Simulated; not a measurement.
# C4H10OSSi at 2 levels of theory: results, times and hardware

C4H10OSSi (SMILES CSC=CCO[SiH3]) has 17 atoms, and is taken here as neutral and with spin multiplicity 1. A run at the r²SCAN-D4/def2-SVP level (156 basis functions) finished in 1.9 s, on 2 threads of an Intel Xeon Platinum 8559C (Emerald Rapids). Every run below took under ten seconds.

Neighbour distances include: C–S 1.76 to 1.82 Å, Si–O 1.62 Å, C–O 1.40 Å, C–C 1.33 to 1.49 Å. Single points, run with an electronic-structure code. Hardware for each run: 2 threads of an Intel Xeon Platinum 8559C (Emerald Rapids).
- r²SCAN-D4 (def2-SVP, 156 functions; no search from other starts): 1.9 s; energy −920.75769 hartree
- HF (STO-3G, 53 functions): 0.28 s; energy −908.04171 hartree

No cost ratio is given, since the runs differ in settings.

The r²SCAN-D4/def2-SVP run was launched with `dft run input.yaml --threads 2 --pin off --max-ram 5220MiB --events-out events.jsonl --progress --plain --runs-dir runs`.

Times are wall-clock times, each measured once on a shared host, where other jobs can slow it. The program was a development build of December 2026, and later builds may differ in speed. Unless noted, its times include a search for a lower state from other starts. The results hold for the settings shown, and need not be converged.
